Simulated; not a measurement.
# Timings for CH4NZn: HF and r²SCAN

CH4NZn has 7 atoms, and is taken here as neutral and with spin multiplicity 2. A run at the r²SCAN-D4/def2-SVP level (79 basis functions) took 5.4 s, on 1 thread of an Arm Neoverse V1. Every run below took under ten seconds.

Neighbour distances: Zn–N 1.97 Å, C–N 1.22 Å, Zn–H 1.51 Å, C–H 1.10 Å. Single points, computed with an electronic-structure code. Settings: unrestricted. Each run used 1 thread of an Arm Neoverse V1.

| Method | Basis | Energy (hartree) | Wall time | Notes |
| --- | --- | --- | --- | --- |
| r²SCAN-D4 | def2-SVP (79 functions) | −1874.14871 | 5.4 s | no search from other starts |
| HF | STO-3G (32 functions) | −1850.83802 | 6.9 s |  |

No cost ratio is given, since the runs differ in settings. ⟨S²⟩ of the unrestricted determinant reaches 1.94, against 0.75 for a pure spin state.

The r²SCAN-D4/def2-SVP run was launched with `dft run input.yaml --threads 1 --pin off --max-ram 2610MiB --events-out events.jsonl --progress --plain --runs-dir runs`.

Each time is the wall time of a single run on a host shared with other jobs, which makes it rough. The times of the program are those of a development build of December 2026. Unless noted, its times include a search for a lower state from other starts. The results hold for the settings shown, and need not be converged.
